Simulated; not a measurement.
# What PBE and r²SCAN cost for Ce2Y2O7

The system is a periodic cell of composition Ce2Y2O7. A run at the r²SCAN level (22 atoms, 3×6×3 k mesh) needed 4.0 min, on 1 thread of an Intel Xeon Platinum 8259CL (Cascade Lake). Every run below took under five minutes.

Cell: 22 atoms, space group Pmma, edges of 7.798, 3.760 and 10.906 Å, angles of 90°, 14.53 Å³ per atom. Single points with forces, stress, populations and field gradients, computed with an electronic-structure code. Settings: a 3×6×3 k mesh; no spin polarisation. Hardware for each run: 1 thread of an Intel Xeon Platinum 8259CL (Cascade Lake).
- PBE (plane waves to 420 eV with PAW): 63 s; gap 1.68 eV, pressure −0.9 GPa, largest force 0.116 eV/Å
- r²SCAN (plane waves to 500 eV with PAW): 4.0 min; gap 1.92 eV, pressure −3.3 GPa, largest force 0.075 eV/Å

No cost ratio is given, since the runs differ in settings.

The r²SCAN run was launched with `dft run input.yaml --threads 1 --pin off --max-ram 2560MiB --backend cpu --events-out ev --progress --plain --runs-dir out`.

Each time is the wall time of a single run on a shared host, where other jobs can slow it. The times of the program are those of a development build of December 2026. Gaps are read on the k mesh, which can miss the band edges. The results hold for the settings shown, and need not be converged.
